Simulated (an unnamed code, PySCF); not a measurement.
Timings for C2H2FGe: PBE, CCSD(T) and more

C2H2FGe (SMILES C#[C][GeH][F]) has 6 atoms, and is taken here as neutral and with spin multiplicity 2. A run at the CCSD(T)/cc-pVDZ level (79 basis functions) took 2.5 min in PySCF, on 1 thread of an Arm Neoverse V2.

Neighbour distances include: Ge–F 1.74 Å, Ge–C 1.89 Å, C–C 1.21 Å, Ge–H 1.55 Å. Single points, computed with PySCF 2.14.0. Settings: unrestricted.

Method   Basis                        Energy (hartree)  Correlation energy (hartree)  Dipole (D)  Wall time  Hardware                                               Notes
BLYP     cc-pVDZ (79 functions)       −2254.17200       –                             1.98        33 s       1 thread, Arm Neoverse V2
PBE      cc-pVDZ (79 functions)       −2253.64012       –                             1.98        33 s       1 thread, Arm Neoverse V2
TPSS     cc-pVDZ (79 functions)       −2254.15252       –                             2.04        68 s       1 thread, Arm Neoverse V2
r²SCAN   cc-pVDZ (79 functions)       −2254.05524       –                             2.16        71 s       1 thread, Arm Neoverse V2
HF       3-21G (53 functions)         −2240.68289       –                             2.85        0.84 s     1 thread, Arm Neoverse V2
B3LYP    cc-pVDZ (79 functions)       −2254.19861       –                             2.19        35 s       1 thread, Arm Neoverse V2
PBE0     cc-pVDZ (79 functions)       −2253.69911       –                             2.23        34 s       1 thread, Arm Neoverse V2
ωB97X    cc-pVDZ (79 functions)       −2254.14703       –                             2.24        52 s       1 thread, Arm Neoverse V2
B2PLYP   cc-pVDZ (79 functions)       −2253.59122       –                             –           41 s       1 thread, Arm Neoverse V2                              12 frozen orbitals
MP2      ANO-RCC-VDZP (79 functions)  −2274.24345       −0.70190                      –           22 s       1 thread, Intel Xeon Platinum 8488C (Sapphire Rapids)  12 frozen orbitals; sfX2C
CCSD(T)  cc-pVDZ (79 functions)       −2252.18961       −0.56985                      –           2.5 min    1 thread, Arm Neoverse V2                              12 frozen orbitals

At the same numerical settings on the same kind of machine, PBE0/cc-pVDZ took about as long as PBE/cc-pVDZ, B2PLYP/cc-pVDZ about 1.2 times as long and CCSD(T)/cc-pVDZ about 4.5 times as long. No ratio to PBE/cc-pVDZ is drawn for MP2/ANO-RCC-VDZP, since the runs differ in hardware and settings.

The geometry is the same as above. Single points, computed with the unnamed code. Settings: cc-pVDZ (79 functions); unrestricted. Hardware for each run: 1 thread of an Arm Neoverse V2.

Method   Energy (hartree)  Correlation energy (hartree)  Notes
PBE      −2253.64012       –
r²SCAN   −2254.05524       –
HF       −2251.61976       –
ωB97M-V  −2253.98363       –
MP2      −2252.14419       −0.52443                      12 frozen orbitals
CCSD(T)  −2252.18961       −0.56985                      12 frozen orbitals

No ratio to PBE is drawn for the higher levels, because of different settings or searches for a lower state. MP2 gives 92 % of the correlation energy of CCSD(T).

The CCSD(T)/cc-pVDZ (PySCF) run was launched with:
    OMP_NUM_THREADS=1 python calc.py

Each time is the wall time of a single run on a shared host, where other jobs can slow it. The unnamed code was a development build of December 2026. The results hold for the settings shown, and need not be converged.
